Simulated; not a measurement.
The cost of calculations on C6H9CrO6

C6H9CrO6 has 22 atoms, and is taken here as neutral and with spin multiplicity 4, which need not be its ground state. A run at the RPA@PBE/def2-TZVP level (471 basis functions) needed 7.5 s, on one NVIDIA H100 GPU and 2 threads of an AMD EPYC 7R13 (Zen 3), building on an earlier run. Every run below took under ten seconds.

Neighbour distances include: Cr–O 2.02 Å, Cr–C 2.37 Å, C–O 1.28 Å, C–C 1.50 Å. Single points, run with an electronic-structure code. Settings: def2-TZVP (471 functions); unrestricted; no search from other starts; started from an earlier run. Each run used one NVIDIA H100 GPU and 2 threads of an AMD EPYC 7R13 (Zen 3).

Method     Energy (hartree)  Correlation energy (hartree)  Dipole (D)  Wall time  Notes
PBE-D4     −1729.43884       –                             0.14        4.5 s      density fitting; also forces
r²SCAN-D4  −1730.05585       –                             –           6.0 s      density fitting
HF         −1725.46540       –                             –           3.5 s      density fitting
B3LYP-D4   −1730.45487       –                             0.14        8.6 s      density fitting; also forces
PBE0-D4    −1729.44478       –                             –           4.5 s      density fitting
PBE-QIDH   −1729.15937       –                             –           8.5 s      17 frozen orbitals; density fitting
MP2        −1728.17160       −2.70585                      –           5.5 s      17 frozen orbitals
RPA@PBE    −1729.47208       −4.27133                      –           7.5 s      17 frozen orbitals

No ratio to PBE-D4 is drawn for the higher levels, because of different settings or a start from an earlier run.

The RPA@PBE run was launched with:
    dft run in.yaml --threads 2 --pin off --events-out ev --progress --plain --max-ram 22528MiB --backend cuda --devices 0, --max-vram 18GiB

Times are wall-clock times, each measured once on a shared host, where other jobs can slow it. Other jobs may have used the GPU too. The program was a development build of December 2026, and later builds may differ in speed. Results belong to these settings; their convergence is not shown here.
